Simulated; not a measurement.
# What revPBE and PBE0 cost for CH7ClGaN

CH7ClGaN has 11 atoms, and is taken here as neutral and with spin multiplicity 1. A geometry optimisation at the PBE0/def2-SVP level (113 basis functions) took 53 s, on 2 threads of an Intel Xeon Platinum 8259CL (Cascade Lake). Every run below took under a minute.

Neighbour distances at the start include: Ga–N 1.81 Å, Ga–C 1.96 Å, Ga–H 1.55 Å, Cl–H 1.31 Å. No bond of normal length joins CH6GaN and HCl, which come within 1.92 Å. Geometry optimisation, computed with an electronic-structure code. Settings: def2-SVP (113 functions). PBE0 took 53 s on 2 threads of an Intel Xeon Platinum 8259CL (Cascade Lake). Result: energy −2481.15836 hartree, dipole 1.34 D.

Neighbour distances at the start include: Ga–N 1.83 Å, Ga–C 1.98 Å, Ga–H 1.55 Å, Cl–H 1.32 Å. No bond of normal length joins CH6GaN and HCl, which come within 1.92 Å. Geometry optimisation, run with an electronic-structure code. Settings: def2-SVP (113 functions). revPBE took 50 s on 2 threads of an Intel Xeon Platinum 8259CL (Cascade Lake). Result: energy −2481.42225 hartree, dipole 1.95 D.

The PBE0 run was launched with `dft run input.yaml --threads 2 --pin off --max-ram 3072MiB --backend cpu --events-out ev --progress --plain --runs-dir out`.

Each time is the wall time of a single run on a shared host, where other jobs can slow it. The times of the program are those of a development build of December 2026. Unless noted, its times include a search for a lower state from other starts. Results belong to these settings; their convergence is not shown here.
